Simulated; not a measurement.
# The cost of calculations on CSc

CSc has 2 atoms, and is taken here with a charge of +1 and with spin multiplicity 3, which need not be its ground state. A run at the full CI/def2-SVP level (45 basis functions) finished in 2.3 min, on 1 thread of an Intel Xeon at 2.8 GHz. Every run below took under five minutes.

Neighbour distances: Sc–C 1.83 Å. The geometry need not be a minimum. Single points, run with an electronic-structure code. Settings: def2-SVP (45 functions).

| Method | Energy (hartree) | Correlation energy (hartree) | Wall time | Hardware | Notes |
| --- | --- | --- | --- | --- | --- |
| LDA | −795.90976 | – | 3.0 s | 1 thread, Intel Xeon at 2.8 GHz | unrestricted |
| PBE | −797.95103 | – | 8.5 s | 1 thread, Intel Xeon at 2.8 GHz | unrestricted |
| r²SCAN | −798.16770 | – | 9.5 s | 1 thread, Intel Xeon at 2.8 GHz | unrestricted; also forces |
| HF | −797.11087 | – | 3.6 s | 1 thread, Intel Xeon at 2.8 GHz | unrestricted |
| B3LYP | −798.22980 | – | 2.5 s | 1 thread, Intel Xeon at 2.8 GHz | unrestricted |
| HSE06 | −797.96789 | – | 2.8 s | 1 thread, Intel Xeon at 2.8 GHz | unrestricted |
| PBE0 | −797.97779 | – | 2.7 s | 1 thread, Intel Xeon at 2.8 GHz | unrestricted; also forces |
| B2PLYP | −797.93550 | – | 7.0 s | 1 thread, Intel Xeon at 2.8 GHz | 10 frozen orbitals; unrestricted |
| MP2 | −797.34219 | −0.23132 | 6.0 s | 1 thread, Arm Neoverse V1 | no frozen orbitals; unrestricted |
| RPA@PBE | −797.32278 | −0.27497 | 11 s | 1 thread, Intel Xeon at 2.8 GHz | 10 frozen orbitals; unrestricted |
| MRCISD+Q(4,4) | −797.24462 | – | 4.9 s | 1 thread, Arm Neoverse V1 | frozen core; restricted open-shell |
| CCSDT(Q) | −797.25262 | −0.17994 | 29 s | 1 thread, Intel Xeon at 2.8 GHz | 10 frozen orbitals; restricted open-shell |
| full CI | −797.25270 | – | 2.3 min | 1 thread, Intel Xeon at 2.8 GHz | 10 frozen orbitals; restricted open-shell |

No ratio to PBE is drawn for the higher levels, because of different hardware or settings or searches for a lower state. ⟨S²⟩ of the unrestricted determinant reaches 2.71, against 2.00 for a pure spin state. The T1 diagnostic reaches 0.071, so coupled cluster is less dependable here than usual.

Another geometry was used too. Neighbour distances: Sc–C 1.71 Å. Single points, run with an electronic-structure code. Settings: def2-SVP (45 functions). Hardware for each run: 1 thread of an Arm Neoverse V1.

| Method | Energy (hartree) | Correlation energy (hartree) | Wall time | Notes |
| --- | --- | --- | --- | --- |
| PBE | −797.94335 | – | 9.5 s | unrestricted |
| CCSD(T) | −797.23598 | −0.17331 | 14 s | 10 frozen orbitals; restricted open-shell |

No ratio is drawn from the two times, since the runs differ in settings. The T1 diagnostic reaches 0.057, so coupled cluster is less dependable here than usual.

The full CI run was launched with `dft run in.yaml --threads 1 --pin off --events-out ev --progress --plain --max-ram 2393MiB`.

Each time is the wall time of a single run on a host shared with other jobs, which makes it rough. The times of the program are those of a development build of December 2026. Unless noted, its times include a search for a lower state from other starts. The results hold for the settings shown, and need not be converged.
